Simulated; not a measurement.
# Timings for Co2Si5: PBE, PBE0 and more

Co2Si5 has 7 atoms, and is taken here as neutral and with spin multiplicity 1. A run at the PBE0-D4/def2-TZVP level (275 basis functions) needed 18 s, on 4 threads of an Arm Neoverse V2, building on an earlier run. Every run below took under a minute.

Neighbour distances: Co–Si 2.06 to 2.30 Å, Si–Si 2.33 to 2.51 Å. Single points, computed with an electronic-structure code. Settings: def2-TZVP (275 functions); no search from other starts; started from an earlier run. Each one ran with 4 threads of an Arm Neoverse V2.

| Method | Energy (hartree) | HOMO–LUMO gap (eV) | Dipole (D) | Wall time | Notes |
| --- | --- | --- | --- | --- | --- |
| LDA | −4202.32438 | 0.37 | – | 3.3 s |  |
| PBE-D4 | −4211.93416 | 0.40 | 2.03 | 7.0 s | also forces |
| r²SCAN-D4 | −4212.87989 | 0.59 | – | 14 s |  |
| PBE0-D4 | −4211.87752 | 2.18 | – | 18 s |  |
| r²SCANh-D4 | −4212.76945 | 1.35 | – | 22 s |  |

No ratio to PBE-D4 is drawn for r²SCAN-D4, PBE0-D4 or r²SCANh-D4, since the runs differ in settings.

The PBE0-D4 run was launched with `dft run in.yaml --threads 4 --pin off --events-out ev --progress --plain --max-ram 4787MiB`.

Each time is the wall time of a single run on a host shared with other jobs, which makes it rough. The program was a development build of December 2026, and later builds may differ in speed. Results belong to these settings; their convergence is not shown here.
